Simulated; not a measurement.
# B6Sb at 8 levels of theory: results, times and hardware

B6Sb has 7 atoms, and is taken here with a charge of −1 and with spin multiplicity 1. A run at the CCSD(T)/def2-SVPD level (152 basis functions) took 30 s, on 4 threads of an Arm Neoverse V2, building on an earlier run.

Neighbour distances: B–Sb 2.41 to 2.72 Å, B–B 1.58 to 2.00 Å. Single points, run with an electronic-structure code. Settings: no search from other starts; core potential; started from an earlier run. Hardware for each run: 4 threads of an Arm Neoverse V2.

| Method | Basis | Energy (hartree) | Correlation energy (hartree) | HOMO–LUMO gap (eV) | Wall time | Notes |
| --- | --- | --- | --- | --- | --- | --- |
| PBE-D4 | def2-TZVPD (278 functions) | −389.06642 | – | 1.79 | 4.5 s | also forces |
| r²SCAN-D4 | def2-TZVPD (278 functions) | −389.28393 | – | 1.97 | 8.0 s |  |
| HSE06-D4 | def2-TZVPD (278 functions) | −389.07452 | – | 2.39 | 6.0 s |  |
| PBE0-D4 | def2-TZVPD (278 functions) | −389.08586 | – | 3.09 | 7.0 s |  |
| r²SCANh-D4 | def2-TZVPD (278 functions) | −389.26297 | – | 2.46 | 9.0 s |  |
| PBE-QIDH | def2-TZVPD (278 functions) | −388.84595 | – | – | 11 s | 10 frozen orbitals |
| MP2 | def2-TZVPD (278 functions) | −388.17292 | −0.99207 | – | 14 s | 10 frozen orbitals |
| CCSD(T) | def2-SVPD (152 functions) | −387.75982 | −0.74113 | – | 30 s | 10 frozen orbitals |

No ratio to PBE-D4/def2-TZVPD is drawn for the higher levels, since the runs differ in settings.

The CCSD(T)/def2-SVPD run was launched with `dft run in.yaml --threads 4 --pin off --events-out ev --progress --plain --max-ram 4787MiB`.

Times are wall-clock times, each measured once on a host shared with other jobs, which makes it rough. The times of the program are those of a development build of December 2026. The results hold for the settings shown, and need not be converged.
